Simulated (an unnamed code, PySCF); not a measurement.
# Timings for C6H8OSi: CCSD(T) and more

C6H8OSi (SMILES [SiH3]OC=C1C=CC=C1) has 16 atoms, and is taken here as neutral and with spin multiplicity 1. A run at the CCSD(T)/def2-SVP level (156 basis functions) needed 49 s in the unnamed code, on 4 threads of an Arm Neoverse V1.

Neighbour distances include: Si–O 1.64 Å, C–O 1.32 Å, C–C 1.35 to 1.46 Å, Si–H 1.46 Å. NMR calculations with field gradients and a triplet excitation, computed with PySCF 2.14.0 (with in-house routines). Settings: pcSseg-1 (183 functions); density fitting. Each one ran with 1 thread of an Arm Neoverse V2.

| Method | Mean C shielding (ppm) | Mean H shielding (ppm) | HOMO–LUMO gap (eV) | Notes |
| --- | --- | --- | --- | --- |
| revPBE | 51.5 | 25.61 | 2.78 |  |
| PBE0 | 51.5 | 25.54 | 4.65 | also fields on a grid |

Another geometry was used too. Neighbour distances include: Si–O 1.69 Å, C–O 1.34 Å, C–C 1.36 to 1.46 Å, Si–H 1.48 to 1.49 Å. Single points, run with the unnamed code. Hardware for each run: 4 threads of an Arm Neoverse V1.

| Method | Basis | Energy (hartree) | Correlation energy (hartree) | Wall time | Notes |
| --- | --- | --- | --- | --- | --- |
| MP2 | def2-TZVPP (371 functions) | −597.06895 | −1.30253 | 13 s | 12 frozen orbitals |
| CCSD(T) | def2-SVP (156 functions) | −596.48259 | −1.16764 | 49 s | 12 frozen orbitals |

No cost ratio is given, since the runs differ in settings.

Another geometry was used too. Neighbour distances include: Si–O 1.63 Å, C–O 1.33 Å, C–C 1.35 to 1.45 Å, Si–H 1.45 to 1.46 Å. Single point, computed with the unnamed code. Settings: def2-SVP (156 functions); no search from other starts. r²SCAN-D4 took 2.2 s on 4 threads of an Arm Neoverse V1. Result: energy −597.61472 hartree.

The CCSD(T)/def2-SVP run was launched with `dft run input.yaml --threads 4 --pin off --max-ram 7830MiB --events-out events.jsonl --progress --plain --runs-dir runs`.

Times are wall-clock times, each measured once on a host shared with other jobs, which makes it rough. The unnamed code was a development build of December 2026, and later builds may differ in speed. Unless noted, its times include a search for a lower state from other starts. Results belong to these settings; their convergence is not shown here.
